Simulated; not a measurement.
# AlSiCN at 2 levels of theory: results, times and hardware

The system is a periodic cell of composition AlSiCN. A run at the HSE06 level (96 atoms, 1×1×1 k mesh) finished in 2.9 min, on 7 threads of an Arm Neoverse V2. Every run below took under five minutes.

Cell: 96 atoms, space group P1, edges of 9.710, 11.182 and 9.095 Å, angles of 90°, 10.29 Å³ per atom. Single point with forces, populations and analysis of states, computed with an electronic-structure code. Settings: plane waves to 420 eV with PAW; a 1×1×1 k mesh; no spin polarisation. HSE06 took 2.9 min on 7 threads of an Arm Neoverse V2. Result: gap 2.44 eV, largest force 0.326 eV/Å.

Starting cell: 96 atoms, space group P1, edges of 9.285, 10.721 and 10.031 Å, angles of 90°, 10.40 Å³ per atom. Relaxation of the atoms and part of the cell, run with an electronic-structure code. Further output: populations. Settings: plane waves to 420 eV with PAW; a 1×1×1 shifted k mesh; no spin polarisation; symmetry off. PBEsol took 3.1 min on 7 threads of an Arm Neoverse V2. Result: relaxed volume 10.29 Å³/atom, gap 1.76 eV.

The HSE06 run was launched with `dft run in.yaml --threads 7 --pin off --max-ram 26600MiB --runs-dir r --events-out ev --progress --plain`.

Times are wall-clock times, each measured once on a host shared with other jobs, which makes it rough. The program was a development build of December 2026, and later builds may differ in speed. Gaps are read on the k mesh, which can miss the band edges. Results belong to these settings; their convergence is not shown here.
